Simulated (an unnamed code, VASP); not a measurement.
# How long does HSE06 take for InGaP2?

The system is a crystal of composition InGaP2. A run at the HSE06 level (8 atoms, 4×4×4 k mesh) needed 3.3 min in the unnamed code, on 4 threads of an Arm Neoverse V1.

Cell: 8 atoms, space group I-42d, edges of 6.930 Å, angles of 131.5°, 131.5° and 71°, 22.84 Å³ per atom. Single points with forces, stress and bands on a path, computed with the unnamed code. Settings: no spin polarisation. Each one ran with 4 threads of an Arm Neoverse V1.

| Method | Basis | k mesh | Gap (eV) | Pressure (GPa) | Largest force (eV/Å) | Wall time |
| --- | --- | --- | --- | --- | --- | --- |
| PBE | PAW, 420 eV | 6×6×6 | 1.11 | 2.0 | 0.021 | 16 s |
| r²SCAN | PAW, 500 eV | 6×6×6 | 1.59 | 0.0 | 0.003 | 17 s |
| HSE06 | PAW, 420 eV | 4×4×4 | 1.97 | 0.1 | 0.083 | 3.3 min |
| PBE0 | PAW, 420 eV | 4×4×4 | 2.58 | −0.1 | 0.086 | 3.3 min |

No ratio to PBE is drawn for r²SCAN, HSE06 or PBE0, since the runs differ in settings.

Starting cell: 8 atoms, space group I-42d, edges of 6.905 Å, angles of 131.5°, 131.5° and 71°, 22.58 Å³ per atom. Relaxation of cell and atoms, run with VASP 6.6.1. Settings: plane waves to 550 eV with PAW (Ga_d, In_d, P); a 6×6×6 k mesh; no spin polarisation. r²SCAN+rVV10 result: relaxed volume 22.60 Å³/atom, gap 1.64 eV.

r²SCAN+rVV10 includes a first relaxation with PBE.

The HSE06 run was launched with `dft run input.yaml --threads 4 --pin off --max-ram 6451MiB --backend cpu --events-out ev --progress --plain --runs-dir out`.

Each time is the wall time of a single run on a shared host, where other jobs can slow it. The unnamed code was a development build of December 2026, and later builds may differ in speed. Gaps are read on the k mesh, which can miss the band edges. Results belong to these settings; their convergence is not shown here.
